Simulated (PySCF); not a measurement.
# Timings for C5H11Ge2NSi: mPW1PW91 and PBE0

C5H11Ge2NSi (SMILES [SiH3][GeH]([GeH3])[c]1ccncc1) has 20 atoms, and is taken here as neutral and with spin multiplicity 1. An NMR calculation at the PBE0/pcSseg-1 level (263 basis functions) finished in 76 s in PySCF, on 1 thread of an Arm Neoverse V2.

Neighbour distances include: Ge–Ge 2.42 Å, Ge–Si 2.38 Å, Ge–C 1.96 Å, C–N 1.33 Å. NMR calculations, run with PySCF 2.14.0 (with in-house routines). Settings: pcSseg-1 (263 functions); density fitting. Each run used 1 thread of an Arm Neoverse V2.
- PBE0 (also field gradients): 76 s; mean C shielding 38.1 ppm, mean H shielding 25.92 ppm, HOMO–LUMO gap 6.17 eV
- mPW1PW91: 77 s; mean C shielding 37.2 ppm, mean H shielding 25.98 ppm, HOMO–LUMO gap 6.20 eV

No ratio is drawn from the two times, since the runs differ in settings.

Each time is the wall time of a single run on a host shared with other jobs, which makes it rough. The results hold for the settings shown, and need not be converged.
